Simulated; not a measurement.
# How long does RPA@PBE take for Ag2Br?

Ag2Br has 3 atoms, and is taken here with a charge of +1 and with spin multiplicity 3, which need not be its ground state. A run at the RPA@PBE/def2-TZVP level (128 basis functions) finished in 25 s, on 4 threads of an Arm Neoverse V1, building on an earlier run. Every run below took under five minutes.

Neighbour distances: Ag–Br 2.69 Å. Single points, computed with an electronic-structure code. Settings: unrestricted; no search from other starts. Each run used 4 threads of an Arm Neoverse V1.

| Method | Basis | Energy (hartree) | Correlation energy (hartree) | Wall time | Notes |
| --- | --- | --- | --- | --- | --- |
| PBE-D4 | def2-TZVP (128 functions) | −2867.48077 | – | 17 s | core potential; started from an earlier run |
| r²SCAN-D4 | def2-TZVP (128 functions) | −2867.91378 | – | 35 s | core potential; started from an earlier run |
| HF | STO-3G (72 functions) | −12837.75911 | – | 4.6 s |  |
| HSE06-D4 | def2-TZVP (128 functions) | −2867.52749 | – | 20 s | core potential; started from an earlier run |
| ωB97M-V | def2-TZVP (128 functions) | −2867.53758 | – | 90 s | core potential; started from an earlier run |
| ωB97X-V | def2-TZVP (128 functions) | −2867.51579 | – | 65 s | core potential; started from an earlier run |
| PBE-QIDH | def2-TZVP (128 functions) | −2866.94846 | – | 23 s | 9 frozen orbitals; core potential; started from an earlier run |
| RPA@PBE | def2-TZVP (128 functions) | −2865.93563 | −1.64023 | 25 s | 9 frozen orbitals; core potential; started from an earlier run |

No ratio to PBE-D4/def2-TZVP is drawn for the higher levels, because of a start from an earlier run. ⟨S²⟩ of the unrestricted determinant reaches 2.97, against 2.00 for a pure spin state.

The RPA@PBE/def2-TZVP run was launched with `dft run in.yaml --threads 4 --pin off --events-out ev --progress --plain --max-ram 3916MiB`.

Times are wall-clock times, each measured once on a shared host, where other jobs can slow it. The times of the program are those of a development build of December 2026. The results hold for the settings shown, and need not be converged.
